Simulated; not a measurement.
# The cost of calculations on C2H6AlNS

C2H6AlNS has 11 atoms, and is taken here as neutral and with spin multiplicity 1. A run at the CCSD(T)/def2-TZVPP level (261 basis functions) took 2.1 min, on 4 threads of an Arm Neoverse V1. Every run below took under five minutes.

Neighbour distances include: Al–S 2.51 Å, C–S 1.78 to 1.84 Å, Al–C 1.96 Å, C–N 1.25 Å. Single points, computed with an electronic-structure code. Each one ran with 4 threads of an Arm Neoverse V1.

| Method | Basis | Energy (hartree) | Correlation energy (hartree) | HOMO–LUMO gap (eV) | Dipole (D) | Wall time | Notes |
| --- | --- | --- | --- | --- | --- | --- | --- |
| PBE-D4 | def2-TZVPP (261 functions) | −774.76531 | – | 4.11 | 1.94 | 2.8 s | also forces |
| r²SCAN-D4 | def2-TZVPP (261 functions) | −775.10580 | – | 4.53 | 2.00 | 5.5 s | also forces |
| PBE0-D4 | def2-TZVPP (261 functions) | −774.82741 | – | 6.24 | – | 3.3 s |  |
| ωB97M-V | def2-TZVPP (261 functions) | −775.13373 | – | 10.15 | 2.00 | 12 s | also forces |
| ωB97X-V | def2-TZVPP (261 functions) | −775.09232 | – | 10.57 | – | 8.5 s |  |
| B2PLYP | def2-TZVPP (261 functions) | −774.87287 | – | – | – | 6.0 s | 13 frozen orbitals |
| MP2 | def2-QZVPP (491 functions) | −774.03792 | −0.85494 | – | – | 24 s | 13 frozen orbitals |
| CCSD(T) | def2-TZVPP (261 functions) | −774.04279 | −0.88428 | – | – | 2.1 min | 13 frozen orbitals |

At the same numerical settings on the same kind of machine, r²SCAN-D4/def2-TZVPP took about 2.0 times as long as PBE-D4/def2-TZVPP, and ωB97M-V/def2-TZVPP about 4.4 times. No ratio to PBE-D4/def2-TZVPP is drawn for the other higher levels, since the runs differ in settings.

The CCSD(T)/def2-TZVPP run was launched with `dft run in.yaml --threads 4 --pin off --events-out ev --progress --plain --max-ram 10444MiB`.

Times are wall-clock times, each measured once on a host shared with other jobs, which makes it rough. The program was a development build of December 2026, and later builds may differ in speed. Unless noted, its times include a search for a lower state from other starts. The results hold for the settings shown, and need not be converged.
